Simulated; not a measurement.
# The cost of calculations on Al16N15S

The system is a supercell of composition Al16N15S. A run at the HSE06 level (32 atoms, 1×1×1 shifted k mesh) took 44 s, on one NVIDIA H100 GPU and 2 threads of an AMD EPYC 7R13 (Zen 3), building on an earlier run.

Cell: 32 atoms, edges of 6.260, 6.260 and 10.036 Å, angles of 90°, 90° and 120°, 10.65 Å³ per atom. Single points with forces, run with an electronic-structure code. Settings: a 1×1×1 shifted k mesh; spin-polarised; total moment held. Each run used one NVIDIA H100 GPU and 2 threads of an AMD EPYC 7R13 (Zen 3).
- PBE (plane waves to 550 eV with PAW): 29 s; gap 1.37 eV, largest force 0.024 eV/Å, net moment 1.00 μB
- r²SCAN (plane waves to 500 eV with PAW): 28 s; gap 2.09 eV, largest force 0.077 eV/Å, net moment 1.00 μB
- HSE06 (plane waves to 420 eV with PAW; started from an earlier run; also populations, field gradients and analysis of states): 44 s; gap 2.53 eV, largest force 0.083 eV/Å, net moment 1.00 μB

No ratio to PBE is drawn for r²SCAN or HSE06, since the runs differ in settings.

Each time is the wall time of a single run on a shared host, where other jobs can slow it. Other jobs may have used the GPU too. The times of the program are those of a development build of December 2026. With spin, its times can include a search for a lower state. Gaps lie between the cell's highest filled and lowest empty level on the k mesh. The 1×1×1 mesh is coarse, and a denser one would cost more. The results hold for the settings shown, and need not be converged.
